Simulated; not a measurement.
What PBE and PBE0 cost for WHO4

WHO4 has 6 atoms, and is taken here with a charge of −1 and with spin multiplicity 3, which need not be its ground state. A run at the PBE0-D4/def2-TZVPD level (212 basis functions) finished in 17 s, on 4 threads of an Arm Neoverse V1. Every run below took under a minute.

Neighbour distances: W–O 1.76 to 1.96 Å, O–H 0.96 Å. Single points, run with an electronic-structure code. Settings: def2-TZVPD (212 functions); unrestricted; no search from other starts; core potential. Each run used 4 threads of an Arm Neoverse V1.

Method     Energy (hartree)  Wall time  Notes
PBE-D4     −368.62334        6.0 s      started from an earlier run
r²SCAN-D4  −368.76064        20 s       started from an earlier run
PBE0-D4    −368.51397        17 s

No ratio to PBE-D4 is drawn for r²SCAN-D4 or PBE0-D4, because of different settings or a start from an earlier run. The highest filled level lies above zero in at least one run, where the extra charge is then held only by the finite basis.

The PBE0-D4 run was launched with:
    dft run in.yaml --threads 4 --pin off --events-out ev --progress --plain --max-ram 3916MiB

Each time is the wall time of a single run on a shared host, where other jobs can slow it. The times of the program are those of a development build of December 2026. Results belong to these settings; their convergence is not shown here.
